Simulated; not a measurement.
# What PBE and HSE06 cost for Rb3InS3

The system is a crystal of composition Rb3InS3. A run at the HSE06 level (14 atoms, 2×2×2 k mesh) finished in 52 s, on one NVIDIA H100 GPU and 2 threads of an AMD EPYC 7R13 (Zen 3).

Cell: 14 atoms, space group C2/m, edges of 8.191, 8.191 and 7.926 Å, angles of 96.2°, 96.2° and 113.3°, 34.20 Å³ per atom. Single points with forces, stress and bands on a path, computed with an electronic-structure code. Settings: no spin polarisation. Each run used one NVIDIA H100 GPU and 2 threads of an AMD EPYC 7R13 (Zen 3).

| Method | Basis | k mesh | Gap (eV) | Pressure (GPa) | Largest force (eV/Å) | Wall time | Notes |
| --- | --- | --- | --- | --- | --- | --- | --- |
| PBE | PAW, 420 eV | 4×4×4 | 2.35 | 0.8 | 0.180 | 9.1 s |  |
| r²SCAN | PAW, 500 eV | 4×4×4 | 2.80 | 0.0 | 0.002 | 13 s | also fields on a grid |
| HSE06 | PAW, 420 eV | 2×2×2 | 3.35 | 0.1 | 0.094 | 52 s |  |
| PBE0 | PAW, 420 eV | 2×2×2 | 4.06 | 0.0 | 0.108 | 77 s |  |

No ratio to PBE is drawn for r²SCAN, HSE06 or PBE0, since the runs differ in settings.

Starting cell: 14 atoms, space group C2/m, edges of 8.290, 8.290 and 8.017 Å, angles of 96.2°, 96.2° and 113.9°, 35.28 Å³ per atom. Relaxation of cell and atoms, run with an electronic-structure code. Settings: plane waves to 500 eV with PAW; a 4×4×4 k mesh; no spin polarisation. r²SCAN took 47 s on one NVIDIA H100 GPU and 2 threads of an AMD EPYC 7R13 (Zen 3). Result: relaxed volume 34.20 Å³/atom, gap 2.80 eV.

Times are wall-clock times, each measured once on a shared host, where other jobs can slow it. Other jobs may have used the GPU too. The times of the program are those of a development build of December 2026. Gaps are read on the k mesh, which can miss the band edges. The results hold for the settings shown, and need not be converged.
